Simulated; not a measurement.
# The cost of calculations on C3H2Li2

C3H2Li2 has 7 atoms, and is taken here as neutral and with spin multiplicity 1. A run at the r²SCAN-D4/def2-SVP level (70 basis functions) needed 1.1 s, on 1 thread of an Intel Xeon 6975P-C (Granite Rapids).

Neighbour distances: C–C 1.27 to 1.34 Å, Li–C 1.96 to 2.53 Å, Li–Li 2.46 Å, C–H 1.08 Å. Single points, computed with an electronic-structure code. Each run used 1 thread of an Intel Xeon 6975P-C (Granite Rapids).
- r²SCAN-D4 (def2-SVP, 70 functions; no search from other starts): 1.1 s; energy −130.26603 hartree
- HF (STO-3G, 27 functions): 0.12 s; energy −127.85518 hartree

No ratio is drawn from the two times, since the runs differ in settings.

The r²SCAN-D4/def2-SVP run was launched with `dft run input.yaml --threads 1 --pin off --max-ram 2610MiB --events-out events.jsonl --progress --plain --runs-dir runs`.

Times are wall-clock times, each measured once on a host shared with other jobs, which makes it rough. The program was a development build of December 2026, and later builds may differ in speed. Unless noted, its times include a search for a lower state from other starts. Results belong to these settings; their convergence is not shown here.
